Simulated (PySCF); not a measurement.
Timings for C2H9BGe: OPBE, HSE06 and more

C2H9BGe (SMILES C[B](C)[GeH3]) has 13 atoms, and is taken here as neutral and with spin multiplicity 1. An NMR calculation at the HSE06/aug-pcSseg-1 level (209 basis functions) took 47 s in PySCF, on 1 thread of an Intel Xeon Platinum 8488C (Sapphire Rapids).

Neighbour distances: B–Ge 2.02 Å, B–C 1.57 Å, Ge–H 1.50 Å, C–H 1.09 Å. NMR calculations, computed with PySCF 2.14.0 (with in-house routines). Settings: density fitting. Each one ran with 1 thread of an Intel Xeon Platinum 8488C (Sapphire Rapids).

Method  Basis                         Mean C shielding (ppm)  Mean H shielding (ppm)  HOMO–LUMO gap (eV)  Wall time  Notes
OPBE    pcseg-1 (114 functions)       171.0                   29.64                   4.54                20 s       continuum solvent, chloroform; also field gradients and a triplet excitation
HSE06   aug-pcSseg-1 (209 functions)  160.9                   29.54                   5.69                47 s
PBE0    pcSseg-1 (137 functions)      161.0                   29.59                   6.47                13 s       also field gradients

No ratio to OPBE/pcseg-1 is drawn for HSE06/aug-pcSseg-1 or PBE0/pcSseg-1, since the runs differ in settings.

Times are wall-clock times, each measured once on a host shared with other jobs, which makes it rough. Results belong to these settings; their convergence is not shown here.
